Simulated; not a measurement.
AlH2F2 at 2 levels of theory: results, times and hardware

AlH2F2 has 5 atoms, and is taken here as neutral and with spin multiplicity 2. A geometry optimisation at the BHLYP-D4/def2-SVP level (56 basis functions) took 21 s, on 1 thread of an Arm Neoverse V1.

Neighbour distances at the start: Al–F 1.67 Å, Al–H 1.56 Å. No bond of normal length joins AlH2F and F, which come within 2.34 Å. Geometry optimisation, computed with an electronic-structure code. Settings: def2-SVP (56 functions); unrestricted. BHLYP-D4 took 21 s on 1 thread of an Arm Neoverse V1. Result: energy −442.95507 hartree, dipole 1.73 D.

Neighbour distances at the start: Al–F 1.69 Å, Al–H 1.58 Å. No bond of normal length joins AlH2F and F, which come within 2.33 Å. Geometry optimisation, computed with an electronic-structure code. Settings: def2-SVP (56 functions); unrestricted. PBE-D4 took 34 s on 1 thread of an Arm Neoverse V1. Result: energy −442.67319 hartree, dipole 2.60 D.

The BHLYP-D4 run was launched with:
    dft run input.yaml --threads 1 --pin off --max-ram 2048MiB --backend cpu --events-out ev --progress --plain --runs-dir out

Each time is the wall time of a single run on a shared host, where other jobs can slow it. The program was a development build of December 2026, and later builds may differ in speed. Unless noted, its times include a search for a lower state from other starts. Results belong to these settings; their convergence is not shown here.
